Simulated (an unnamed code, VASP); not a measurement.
# Timings for Si33C31: HSE06

The system is a supercell of composition Si33C31 with a charge of +2 per cell. A run at the HSE06 level (64 atoms, 1×1×1 shifted k mesh) finished in 14 s in the unnamed code, on one NVIDIA GB200 GPU and 8 threads of an Arm Neoverse V2.

Cell: 64 atoms, edges of 8.714 Å, angles of 90°, 10.34 Å³ per atom. Single point with forces, populations and analysis of states, computed with the unnamed code. Settings: plane waves to 420 eV with PAW; a 1×1×1 shifted k mesh; spin-polarised; symmetry off. HSE06 took 14 s on one NVIDIA GB200 GPU and 8 threads of an Arm Neoverse V2. Result: largest force 0.523 eV/Å.

At one k point in this cell, the results of HSE06 may be off. The forces show that the atoms are well away from equilibrium.

The cell is the same as above. Single point with forces, stress and populations, computed with VASP 6.6.1. Settings: plane waves to 520 eV with PAW (C, Si); a 1×1×1 shifted k mesh; spin-polarised; symmetry off; PBEsol. Result: largest force 0.163 eV/Å, net moment 1.76 μB.

The HSE06 run was launched with `dft run in.yaml --threads 8 --pin off --max-ram 118750MiB --runs-dir r --events-out ev --progress --plain --backend cuda --devices 0, --max-vram 170GiB`.

Each time is the wall time of a single run on a host shared with other jobs, which makes it rough. Other jobs may have used the GPU too. The times of the unnamed code are those of a development build of December 2026. With spin, its times can include a search for a lower state. The 1×1×1 mesh is coarse, and a denser one would cost more. The results hold for the settings shown, and need not be converged.
